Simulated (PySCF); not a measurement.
# C4H6N: results and run times by method

C4H6N has 11 atoms, and is taken here as neutral and with spin multiplicity 2. A run at the PBE0-D3(BJ)/ma-def2-TZVP level (211 basis functions) finished in 19 s in PySCF, on 1 thread of an Intel Xeon Platinum 8488C (Sapphire Rapids). Every run below took under a minute.

Neighbour distances: C–N 1.19 Å, C–C 1.38 to 1.54 Å, C–H 1.10 to 1.11 Å. Single points, run with PySCF 2.14.0 (with in-house routines). Settings: ma-def2-TZVP (211 functions); unrestricted; density fitting.

| Method | Energy (hartree) | Dipole (D) | Wall time | Hardware |
| --- | --- | --- | --- | --- |
| M06-2X | −210.70029 | 4.17 | 49 s | 1 thread, Arm Neoverse V1 |
| PBE0-D3(BJ) | −210.54992 | 4.09 | 19 s | 1 thread, Intel Xeon Platinum 8488C (Sapphire Rapids) |

No ratio is drawn from the two times, since the runs differ in hardware and settings.

Each time is the wall time of a single run on a shared host, where other jobs can slow it. The results hold for the settings shown, and need not be converged.
